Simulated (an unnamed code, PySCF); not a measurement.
# CH6Sn at 2 levels of theory: results, times and hardware

CH6Sn has 8 atoms, and is taken here as neutral and with spin multiplicity 1. A run at the ωB97M-V/def2-TZVPP level (165 basis functions) needed 35 s in PySCF, on 2 threads of an Intel Xeon 6975P-C (Granite Rapids).

Neighbour distances at the start: Sn–C 2.59 Å, Sn–H 1.77 to 1.97 Å, C–H 1.07 to 1.19 Å. Geometry optimisation, computed with the unnamed code. Settings: def2-TZVP (117 functions); core potential; PBE0-D4. Result: energy −255.93941 hartree, dipole 1.12 D.

Another geometry was used too. Neighbour distances: Sn–C 2.60 Å, Sn–H 1.81 to 2.05 Å, C–H 1.08 to 1.25 Å. Single point, run with PySCF 2.14.0. Settings: def2-TZVPP (165 functions); density fitting; core potential. ωB97M-V took 35 s on 2 threads of an Intel Xeon 6975P-C (Granite Rapids). Result: energy −255.87753 hartree, HOMO–LUMO gap 8.63 eV, dipole 2.57 D.

The ωB97M-V/def2-TZVPP run was launched with `python input.py`.

Times are wall-clock times, each measured once on a host shared with other jobs, which makes it rough. The unnamed code was a development build of December 2026. Results belong to these settings; their convergence is not shown here.
